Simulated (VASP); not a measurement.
# How long does r²SCAN take for Ag3Zn3?

The system is a slab of composition Ag3Zn3. A run at the r²SCAN level (6 atoms, 5×5×1 k mesh) finished in 3.1 min in VASP, with 1 MPI rank on an Intel Xeon Platinum 8488C (Sapphire Rapids).

Cell: 6 atoms, edges of 3.156, 3.156 and 19.890 Å, angles of 90°. Single point with forces and stress, computed with VASP 6.6.1. Settings: plane waves to 440 eV with PAW (Ag, Zn); a 5×5×1 k mesh; no spin polarisation. r²SCAN took 3.1 min with 1 MPI rank on an Intel Xeon Platinum 8488C (Sapphire Rapids). Result: no gap, largest force 0.423 eV/Å.

The time of r²SCAN includes a first step with PBE, which took 60 s. A busy host probably lengthened the run of r²SCAN.

Another structure of this composition: 6 atoms, edges of 3.017, 3.095 and 19.652 Å, angles of 90°, 90° and 89.7°. Single point with forces and stress, computed with VASP 6.6.1. Settings: plane waves to 520 eV with PAW (Ag, Zn); a 5×5×1 k mesh; no spin polarisation. PBE took 92 s with 1 MPI rank on an Intel Xeon Platinum 8259CL (Cascade Lake). Result: no gap, largest force 2.603 eV/Å.

The forces show that the atoms are well away from equilibrium.

Each step of the r²SCAN run was launched with `mpirun -np 1 vasp_std > vasp.out`.

Times are wall-clock times, each measured once on a host shared with other jobs, which makes it rough. Results belong to these settings; their convergence is not shown here.
